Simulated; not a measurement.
# Timings for SiNHSO: HF and r²SCAN

SiNHSO (SMILES O=[SiH]N=S) has 5 atoms, and is taken here as neutral and with spin multiplicity 3, which need not be its ground state. A run at the r²SCAN-D4/def2-SVP level (69 basis functions) took 3.9 s, on 1 thread of an Arm Neoverse V1. Every run below took under ten seconds.

Neighbour distances: N–S 1.54 Å, Si–O 1.51 Å, Si–N 1.71 Å, Si–H 1.44 Å. Single points, computed with an electronic-structure code. Settings: unrestricted. Hardware for each run: 1 thread of an Arm Neoverse V1.

| Method | Basis | Energy (hartree) | Wall time | Notes |
| --- | --- | --- | --- | --- |
| r²SCAN-D4 | def2-SVP (69 functions) | −817.78904 | 3.9 s | no search from other starts |
| HF | STO-3G (29 functions) | −806.84700 | 0.89 s |  |

No cost ratio is given, since the runs differ in settings. ⟨S²⟩ of the unrestricted determinant reaches 2.43, against 2.00 for a pure spin state.

The r²SCAN-D4/def2-SVP run was launched with `dft run input.yaml --threads 1 --pin off --max-ram 2610MiB --events-out events.jsonl --progress --plain --runs-dir runs`.

Times are wall-clock times, each measured once on a shared host, where other jobs can slow it. The program was a development build of December 2026, and later builds may differ in speed. Unless noted, its times include a search for a lower state from other starts. Results belong to these settings; their convergence is not shown here.
